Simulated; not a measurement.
# C36H20MnN4: results and run times by method

C36H20MnN4 has 61 atoms, and is taken here with a charge of −1 and with spin multiplicity 3, which need not be its ground state. A run at the PBE0-D4/def2-TZVP level (1405 basis functions) needed 67 s, on one NVIDIA H100 GPU and 4 threads of an AMD EPYC 7R13 (Zen 3). Every run below took under five minutes.

Neighbour distances: Mn–N 2.01 to 2.04 Å, C–N 1.39 Å, C–C 1.38 to 1.45 Å, C–H 1.10 Å. Single points, computed with an electronic-structure code. Settings: def2-TZVP (1405 functions); unrestricted; no search from other starts; density fitting. Each one ran with one NVIDIA H100 GPU and 4 threads of an AMD EPYC 7R13 (Zen 3).
- PBE-D4 (started from an earlier run): 25 s; energy −2752.64024 hartree
- r²SCAN-D4 (started from an earlier run): 22 s; energy −2753.87083 hartree
- PBE0-D4: 67 s; energy −2752.70144 hartree

No ratio to PBE-D4 is drawn for r²SCAN-D4 or PBE0-D4, because of different settings or a start from an earlier run. ⟨S²⟩ of the unrestricted determinant reaches 3.08, against 2.00 for a pure spin state.

The PBE0-D4 run was launched with `dft run in.yaml --threads 4 --pin off --events-out ev --progress --plain --max-ram 46080MiB --backend cuda --devices 0, --max-vram 37GiB`.

Each time is the wall time of a single run on a host shared with other jobs, which makes it rough. Other jobs may have used the GPU too. The program was a development build of December 2026, and later builds may differ in speed. Results belong to these settings; their convergence is not shown here.
